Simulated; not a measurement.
# The cost of calculations on C2H4NS

C2H4NS has 8 atoms, and is taken here with a charge of +1 and with spin multiplicity 1. A run at the CCSD(T)/def2-TZVPP level (191 basis functions) finished in 90 s, on 2 threads of an Arm Neoverse N1. Every run below took under five minutes.

Neighbour distances: N–S 1.49 Å, C–N 1.25 Å, C–C 1.49 Å, C–H 1.09 Å. Single points, computed with an electronic-structure code. Settings: def2-TZVPP (191 functions). Hardware for each run: 2 threads of an Arm Neoverse N1.

| Method | Energy (hartree) | Correlation energy (hartree) | HOMO–LUMO gap (eV) | Wall time | Notes |
| --- | --- | --- | --- | --- | --- |
| PBE-D4 | −530.95990 | – | – | 3.9 s |  |
| r²SCAN-D4 | −531.18102 | – | – | 7.5 s |  |
| B3LYP-D4 | −531.31358 | – | – | 4.8 s |  |
| PBE0-D4 | −530.98720 | – | 3.22 | 4.6 s |  |
| ωB97M-V | −531.20141 | – | – | 14 s |  |
| CCSD(T) | −530.52990 | −0.75601 | – | 90 s | 8 frozen orbitals |

On like hardware and at like settings, r²SCAN-D4 took about 1.9 times as long as PBE-D4, ωB97M-V about 3.6 times and CCSD(T) about 23 times.

The CCSD(T) run was launched with `dft run in.yaml --threads 2 --pin off --events-out ev --progress --plain --max-ram 4352MiB`.

Each time is the wall time of a single run on a shared host, where other jobs can slow it. The program was a development build of December 2026, and later builds may differ in speed. Unless noted, its times include a search for a lower state from other starts. The results hold for the settings shown, and need not be converged.
